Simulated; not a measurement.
# The cost of calculations on C2HAlSe

C2HAlSe has 5 atoms, and is taken here as neutral and with spin multiplicity 1. A run at the r²SCAN-D4/def2-SVP level (83 basis functions) needed 2.9 s, on 1 thread of an Arm Neoverse V1. Every run below took under ten seconds.

Neighbour distances include: Al–Se 2.40 Å, C–Se 1.84 Å, Al–C 2.40 Å, C–C 1.21 Å. Single points, run with an electronic-structure code. Each one ran with 1 thread of an Arm Neoverse V1.
- r²SCAN-D4 (def2-SVP, 83 functions; no search from other starts): 2.9 s; energy −2720.22788 hartree
- HF (STO-3G, 38 functions): 0.28 s; energy −2687.88360 hartree

No cost ratio is given, since the runs differ in settings.

The r²SCAN-D4/def2-SVP run was launched with `dft run input.yaml --threads 1 --pin off --max-ram 2610MiB --events-out events.jsonl --progress --plain --runs-dir runs`.

Times are wall-clock times, each measured once on a host shared with other jobs, which makes it rough. The program was a development build of December 2026, and later builds may differ in speed. Unless noted, its times include a search for a lower state from other starts. The results hold for the settings shown, and need not be converged.
